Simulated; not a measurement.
Timings for C2H5BrMg: PBE and r²SCAN50

C2H5BrMg has 9 atoms, and is taken here with a charge of −1 and with spin multiplicity 2. A run at the r²SCAN50/STO-3G level (42 basis functions) finished in 1.8 s, on 4 threads of an Intel Xeon Platinum 8175M (Skylake).

Neighbour distances: Mg–Br 2.39 Å, Mg–C 2.23 Å, C–C 1.84 Å, C–H 0.84 to 1.26 Å. The geometry need not be a minimum. Single point with forces, run with an electronic-structure code. Settings: STO-3G (42 functions); unrestricted; density fitting. r²SCAN50 took 1.8 s on 4 threads of an Intel Xeon Platinum 8175M (Skylake). Result: energy −2821.59268 hartree.

Another geometry was used too. Neighbour distances: Mg–Br 2.42 Å, Mg–C 2.03 Å, C–C 1.53 Å, C–H 0.99 to 1.16 Å. The geometry need not be a minimum. Single point with forces, run with an electronic-structure code. Settings: def2-TZVPD (211 functions); restricted open-shell. PBE-D3(BJ)-ATM took 12 s on 4 threads of an Intel Xeon Platinum 8175M (Skylake). Result: energy −2852.91737 hartree.

The r²SCAN50/STO-3G run was launched with:
    dft run in.yaml --threads 4 --pin off --events-out ev --progress --plain --max-ram 10444MiB

Each time is the wall time of a single run on a host shared with other jobs, which makes it rough. The times of the program are those of a development build of December 2026. Unless noted, its times include a search for a lower state from other starts. Results belong to these settings; their convergence is not shown here.
